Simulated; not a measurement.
# How long does HSE06 take for Ge19Si5O48?

The system is a periodic cell of composition Ge19Si5O48. A run at the HSE06 level (72 atoms, 1×1×1 shifted k mesh) finished in 23 s, on one NVIDIA GB300 GPU and 8 threads of an Arm Neoverse V2. Every run below took under a minute.

Cell: 72 atoms, space group P1, edges of 8.754, 8.765 and 8.526 Å, angles of 90°, 9.09 Å³ per atom. Single point with forces, populations and analysis of states, run with an electronic-structure code. Settings: plane waves to 420 eV with PAW; a 1×1×1 shifted k mesh; no spin polarisation; symmetry off. HSE06 took 23 s on one NVIDIA GB300 GPU and 8 threads of an Arm Neoverse V2. Result: gap 5.30 eV, largest force 0.187 eV/Å.

Starting cell: 72 atoms, space group P1, edges of 8.767, 8.767 and 8.536 Å, angles of 90°, 9.11 Å³ per atom. Relaxation of the atoms and part of the cell, run with an electronic-structure code. Further output: populations. Settings: plane waves to 420 eV with PAW; a 1×1×1 shifted k mesh; no spin polarisation; symmetry off. PBEsol took 8.9 s on one NVIDIA GB300 GPU and 8 threads of an Arm Neoverse V2. Result: relaxed volume 9.09 Å³/atom, gap 3.28 eV.

The HSE06 run was launched with `dft run in.yaml --threads 8 --pin off --max-ram 118750MiB --runs-dir r --events-out ev --progress --plain --backend cuda --devices 0,`.

Each time is the wall time of a single run on a host shared with other jobs, which makes it rough. Other jobs may have used the GPU too. The program was a development build of December 2026, and later builds may differ in speed. Gaps are read on the k mesh, which can miss the band edges. The 1×1×1 mesh is coarse, and a denser one would cost more. Results belong to these settings; their convergence is not shown here.
